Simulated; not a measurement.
# Timings for CH7NSi2: BLYP, CCSD(T) and more

CH7NSi2 has 11 atoms, and is taken here as neutral and with spin multiplicity 1. A run at the CCSD(T)/def2-TZVPP level (244 basis functions) took 9.6 min, on 2 threads of an Arm Neoverse V1. Every run below took under ten minutes.

Neighbour distances include: Si–N 1.72 to 1.75 Å, Si–C 1.86 Å, Si–H 1.49 to 1.54 Å, N–H 1.01 Å. Single points, run with an electronic-structure code. Settings: def2-TZVPP (244 functions). Each one ran with 2 threads of an Arm Neoverse V1.

| Method | Energy (hartree) | Correlation energy (hartree) | HOMO–LUMO gap (eV) | Dipole (D) | Wall time | Notes |
| --- | --- | --- | --- | --- | --- | --- |
| BLYP-D4 | −676.09744 | – | 2.76 | – | 3.5 s |  |
| revPBE-D4 | −675.99962 | – | 2.76 | – | 3.5 s |  |
| B97M-V | −675.97409 | – | 3.15 | – | 16 s |  |
| r²SCAN-D4 | −676.01543 | – | 3.04 | 1.57 | 8.5 s | also forces |
| HSE06-D4 | −675.75235 | – | 3.84 | – | 6.0 s |  |
| PBE0-D4 | −675.77172 | – | 4.61 | – | 4.9 s |  |
| r²SCAN0-D4 | −675.99857 | – | 4.80 | – | 8.5 s |  |
| PBE-QIDH | −675.58079 | – | – | – | 10 s | 12 frozen orbitals |
| RPA@PBE | −675.38347 | −1.09660 | – | – | 8.5 s | 12 frozen orbitals |
| CCSD(T) | −675.03925 | −0.70007 | – | – | 9.6 min | 12 frozen orbitals |

At the same numerical settings on the same kind of machine, PBE-QIDH took about 2.9 times as long as BLYP-D4, RPA@PBE about 2.5 times and CCSD(T) about 170 times. No ratio to BLYP-D4 is drawn for r²SCAN-D4, since the runs differ in settings.

The CCSD(T) run was launched with `dft run in.yaml --threads 2 --pin off --events-out ev --progress --plain --max-ram 4352MiB`.

Times are wall-clock times, each measured once on a host shared with other jobs, which makes it rough. The times of the program are those of a development build of December 2026. Unless noted, its times include a search for a lower state from other starts. Results belong to these settings; their convergence is not shown here.
